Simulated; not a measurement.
# The cost of calculations on WH3OClF2

WH3OClF2 has 8 atoms, and is taken here as neutral and with spin multiplicity 1. A geometry optimisation at the PBE0-D4/def2-SVP level (107 basis functions) took 64 s, on 4 threads of an Intel Xeon Platinum 8223CL (Skylake/Cascade Lake). Every run below took under five minutes.

Neighbour distances at the start include: W–Cl 2.39 Å, W–F 1.85 Å, W–O 1.94 Å, W–H 1.72 Å. Geometry optimisation, computed with an electronic-structure code. Settings: def2-SVP (107 functions); core potential. PBE0-D4 took 64 s on 4 threads of an Intel Xeon Platinum 8223CL (Skylake/Cascade Lake). Result: energy −803.34590 hartree, dipole 3.84 D.

Neighbour distances at the start include: W–Cl 2.39 Å, W–F 1.85 Å, W–O 1.94 Å, W–H 1.72 Å. Geometry optimisation, run with an electronic-structure code. Settings: def2-SVP (107 functions); core potential. PBE took 24 s on 2 threads of an AMD EPYC 9R45 (Zen 5). Result: energy −803.37975 hartree, dipole 3.78 D.

The PBE0-D4 run was launched with `dft run input.yaml --threads 4 --pin off --max-ram 5120MiB --backend cpu --events-out ev --progress --plain --runs-dir out`.

Times are wall-clock times, each measured once on a shared host, where other jobs can slow it. The program was a development build of December 2026, and later builds may differ in speed. Unless noted, its times include a search for a lower state from other starts. The results hold for the settings shown, and need not be converged.
